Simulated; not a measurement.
# What r²SCAN and CCSD(T) cost for C3H4FGeNO

C3H4FGeNO (SMILES Fc1nco[c]1[GeH3]) has 11 atoms, and is taken here as neutral and with spin multiplicity 1. A run at the CCSD(T)/def2-SVP level (136 basis functions) needed 81 s, on 2 threads of an Intel Xeon at 2.5 GHz (Skylake/Cascade Lake). Every run below took under five minutes.

Neighbour distances include: Ge–C 1.94 Å, C–F 1.32 Å, C–O 1.34 to 1.38 Å, C–N 1.30 to 1.36 Å. Single points, run with an electronic-structure code. Each run used 2 threads of an Intel Xeon at 2.5 GHz (Skylake/Cascade Lake).

| Method | Basis | Energy (hartree) | Correlation energy (hartree) | Wall time | Notes |
| --- | --- | --- | --- | --- | --- |
| MP2 | def2-TZVPP (290 functions) | −2421.54358 | −1.39683 | 31 s | 15 frozen orbitals |
| CCSD(T) | def2-SVP (136 functions) | −2420.67811 | −1.20420 | 81 s | 15 frozen orbitals |

No cost ratio is given, since the runs differ in settings.

Another geometry was used too. Neighbour distances include: Ge–C 1.93 Å, C–F 1.32 Å, C–O 1.33 to 1.36 Å, C–N 1.29 to 1.35 Å. Single point, computed with an electronic-structure code. Settings: def2-SVP (136 functions); no search from other starts. r²SCAN-D4 took 4.8 s on 2 threads of an Intel Xeon at 2.5 GHz (Skylake/Cascade Lake). Result: energy −2422.80896 hartree, HOMO–LUMO gap 4.96 eV.

The CCSD(T)/def2-SVP run was launched with `dft run input.yaml --threads 2 --pin off --max-ram 5220MiB --events-out events.jsonl --progress --plain --runs-dir runs`.

Each time is the wall time of a single run on a host shared with other jobs, which makes it rough. The times of the program are those of a development build of December 2026. Unless noted, its times include a search for a lower state from other starts. The results hold for the settings shown, and need not be converged.
